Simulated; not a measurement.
# CH4BFSi: results and run times by method

CH4BFSi has 8 atoms, and is taken here as neutral and with spin multiplicity 1. A run at the CCSD(T)/def2-TZVPP level (191 basis functions) needed 56 s, on 2 threads of an Arm Neoverse V2.

Neighbour distances include: Si–C 1.72 Å, B–F 1.35 Å, B–C 1.52 Å, C–H 1.10 Å. No bond of normal length joins CH2BFSi and H2, which come within 2.07 Å. Single points, run with an electronic-structure code. Settings: def2-TZVPP (191 functions). Each one ran with 2 threads of an Arm Neoverse V2.

| Method | Energy (hartree) | Correlation energy (hartree) | HOMO–LUMO gap (eV) | Wall time | Notes |
| --- | --- | --- | --- | --- | --- |
| PBE-D4 | −454.39160 | – | – | 2.0 s |  |
| r²SCAN-D4 | −454.61551 | – | – | 4.3 s |  |
| B3LYP-D4 | −454.77123 | – | – | 3.3 s |  |
| PBE0-D4 | −454.42467 | – | 5.05 | 3.2 s |  |
| ωB97M-V | −454.64945 | – | – | 9.5 s |  |
| CCSD(T) | −453.97338 | −0.69444 | – | 56 s | 8 frozen orbitals |

With matching settings and hardware, r²SCAN-D4 took about 2.2 times as long as PBE-D4, ωB97M-V about 4.9 times and CCSD(T) about 29 times.

The CCSD(T) run was launched with `dft run in.yaml --threads 2 --pin off --events-out ev --progress --plain --max-ram 4352MiB`.

Times are wall-clock times, each measured once on a shared host, where other jobs can slow it. The program was a development build of December 2026, and later builds may differ in speed. Unless noted, its times include a search for a lower state from other starts. The results hold for the settings shown, and need not be converged.
